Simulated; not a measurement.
Timings for CH5BFSi: HF and r²SCAN

CH5BFSi (SMILES B[CH][SiH2]F) has 9 atoms, and is taken here as neutral and with spin multiplicity 2. A run at the r²SCAN-D4/def2-SVP level (85 basis functions) finished in 2.3 s, on 2 threads of an Arm Neoverse V1.

Neighbour distances include: Si–F 1.62 Å, Si–C 1.86 Å, B–C 1.49 Å, Si–H 1.46 Å. Single points, computed with an electronic-structure code. Settings: unrestricted. Each one ran with 2 threads of an Arm Neoverse V1.

Method     Basis                    Energy (hartree)  Wall time  Notes
r²SCAN-D4  def2-SVP (85 functions)  −454.94385        2.3 s      no search from other starts
HF         STO-3G (29 functions)    −448.29452        0.14 s

No ratio is drawn from the two times, since the runs differ in settings.

The r²SCAN-D4/def2-SVP run was launched with:
    dft run input.yaml --threads 2 --pin off --max-ram 4350MiB --events-out events.jsonl --progress --plain --runs-dir runs

Times are wall-clock times, each measured once on a shared host, where other jobs can slow it. The times of the program are those of a development build of December 2026. Unless noted, its times include a search for a lower state from other starts. Results belong to these settings; their convergence is not shown here.
